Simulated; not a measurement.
Timings for C8H14MnO6: PBE, B2PLYP and more

C8H14MnO6 has 29 atoms, and is taken here with a charge of −1 and with spin multiplicity 5, which need not be its ground state. A run at the B2PLYP/def2-TZVP level (563 basis functions) finished in 11 s, on one NVIDIA H100 GPU and 2 threads of an AMD EPYC 7R13 (Zen 3), building on an earlier run. Every run below took under a minute.

Neighbour distances include: Mn–O 2.10 to 2.25 Å, C–O 1.26 to 1.43 Å, C–C 1.41 Å, O–H 0.97 Å. Single points, computed with an electronic-structure code. Settings: def2-TZVP (563 functions); unrestricted; no search from other starts; density fitting. Each one ran with one NVIDIA H100 GPU and 2 threads of an AMD EPYC 7R13 (Zen 3).

Method     Energy (hartree)  Wall time  Notes
BLYP-D4    −1915.95679       5.0 s      started from an earlier run
PBE-D4     −1914.96451       5.5 s      started from an earlier run
r²SCAN-D4  −1915.64937       7.0 s      started from an earlier run
HSE06-D4   −1914.94885       4.5 s      started from an earlier run
PBE0-D4    −1914.99386       10 s
B2PLYP     −1915.24785       11 s       19 frozen orbitals; started from an earlier run

No ratio to PBE-D4 is drawn for the higher levels, because of different settings or a start from an earlier run. The highest filled level lies above zero in at least one run, where the extra charge is then held only by the finite basis. ⟨S²⟩ of the unrestricted determinant reaches 7.02, against 6.00 for a pure spin state.

The B2PLYP run was launched with:
    dft run in.yaml --threads 2 --pin off --events-out ev --progress --plain --max-ram 31744MiB --backend cuda --devices 0, --max-vram 18GiB

Times are wall-clock times, each measured once on a shared host, where other jobs can slow it. Other jobs may have used the GPU too. The times of the program are those of a development build of December 2026. The results hold for the settings shown, and need not be converged.
